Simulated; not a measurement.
# The cost of calculations on C7H4ClN

C7H4ClN (SMILES C#Cc1cnccc1Cl) has 13 atoms, and is taken here as neutral and with spin multiplicity 1. A run at the CCSD(T)/def2-SVP level (150 basis functions) took 53 s, on 2 threads of an Intel Xeon Platinum 8375C (Ice Lake). Every run below took under a minute.

Neighbour distances: C–Cl 1.73 Å, C–N 1.33 to 1.34 Å, C–C 1.21 to 1.43 Å, C–H 1.07 to 1.10 Å. Single points, run with an electronic-structure code. Hardware for each run: 2 threads of an Intel Xeon Platinum 8375C (Ice Lake).

| Method | Basis | Energy (hartree) | Correlation energy (hartree) | Wall time | Notes |
| --- | --- | --- | --- | --- | --- |
| MP2 | def2-TZVPP (346 functions) | −782.86510 | −1.45895 | 23 s | 13 frozen orbitals |
| CCSD(T) | def2-SVP (150 functions) | −782.16906 | −1.27885 | 53 s | 13 frozen orbitals |

No ratio is drawn from the two times, since the runs differ in settings.

Another geometry was used too. Neighbour distances: C–Cl 1.73 Å, C–N 1.32 Å, C–C 1.20 to 1.41 Å, C–H 1.05 to 1.08 Å. Single point, run with an electronic-structure code. Settings: def2-SVP (150 functions); no search from other starts. r²SCAN-D4 took 2.8 s on 2 threads of an Intel Xeon Platinum 8375C (Ice Lake). Result: energy −783.42977 hartree, HOMO–LUMO gap 4.14 eV.

The CCSD(T)/def2-SVP run was launched with `dft run input.yaml --threads 2 --pin off --max-ram 5220MiB --events-out events.jsonl --progress --plain --runs-dir runs`.

Times are wall-clock times, each measured once on a host shared with other jobs, which makes it rough. The program was a development build of December 2026, and later builds may differ in speed. Unless noted, its times include a search for a lower state from other starts. Results belong to these settings; their convergence is not shown here.
